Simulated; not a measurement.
# C24H20S2 at 10 levels of theory: results, times and hardware

C24H20S2 (SMILES SC=Cc1ccc(C=Cc2ccc(C=Cc3ccc(S)cc3)cc2)cc1) has 46 atoms, and is taken here as neutral and with spin multiplicity 1. A run at the RPA@PBE/def2-SVP level (472 basis functions) needed 10 s, on one NVIDIA H100 GPU and 2 threads of an AMD EPYC 7R13 (Zen 3), building on an earlier run. Every run below took under a minute.

Neighbour distances: C–S 1.76 to 1.77 Å, C–C 1.36 to 1.46 Å, S–H 1.36 Å, C–H 1.10 Å. Single points, run with an electronic-structure code. Settings: no search from other starts. Hardware for each run: one NVIDIA H100 GPU and 2 threads of an AMD EPYC 7R13 (Zen 3).

| Method | Basis | Energy (hartree) | Correlation energy (hartree) | HOMO–LUMO gap (eV) | Dipole (D) | Wall time | Notes |
| --- | --- | --- | --- | --- | --- | --- | --- |
| LDA | def2-TZVP (938 functions) | −1712.05571 | – | 1.76 | – | 5.5 s | density fitting; started from an earlier run |
| PBE-D4 | def2-TZVP (938 functions) | −1721.82157 | – | 1.80 | 0.66 | 7.0 s | density fitting; started from an earlier run; also forces |
| r²SCAN-D4 | def2-TZVP (938 functions) | −1722.72719 | – | 1.95 | – | 6.5 s | density fitting; started from an earlier run |
| HF | 6-31G (282 functions) | −1715.04878 | – | 7.85 | – | 4.4 s |  |
| B3LYP-D4 | 6-31G (282 functions) | −1722.76894 | – | 3.02 | – | 5.5 s |  |
| PBE0-D4 | def2-TZVP (938 functions) | −1721.95248 | – | 3.14 | 0.59 | 9.0 s | density fitting; started from an earlier run; also forces |
| ωB97X-V | def2-TZVP (938 functions) | −1722.90189 | – | 6.74 | – | 11 s | density fitting; started from an earlier run |
| PBE-QIDH | def2-TZVP (938 functions) | −1721.54262 | – | – | – | 9.5 s | 34 frozen orbitals; density fitting; started from an earlier run |
| MP2 | def2-SVP (472 functions) | −1717.96042 | −3.38919 | – | – | 9.5 s | 34 frozen orbitals; started from an earlier run |
| RPA@PBE | def2-SVP (472 functions) | −1719.69160 | −5.31509 | – | – | 10 s | 34 frozen orbitals; started from an earlier run |

No ratio to PBE-D4/def2-TZVP is drawn for the higher levels, because of different settings or a start from an earlier run.

The RPA@PBE/def2-SVP run was launched with `dft run in.yaml --threads 2 --pin off --events-out ev --progress --plain --max-ram 22528MiB --backend cuda --devices 0, --max-vram 18GiB`.

Times are wall-clock times, each measured once on a shared host, where other jobs can slow it. Other jobs may have used the GPU too. The times of the program are those of a development build of December 2026. Results belong to these settings; their convergence is not shown here.
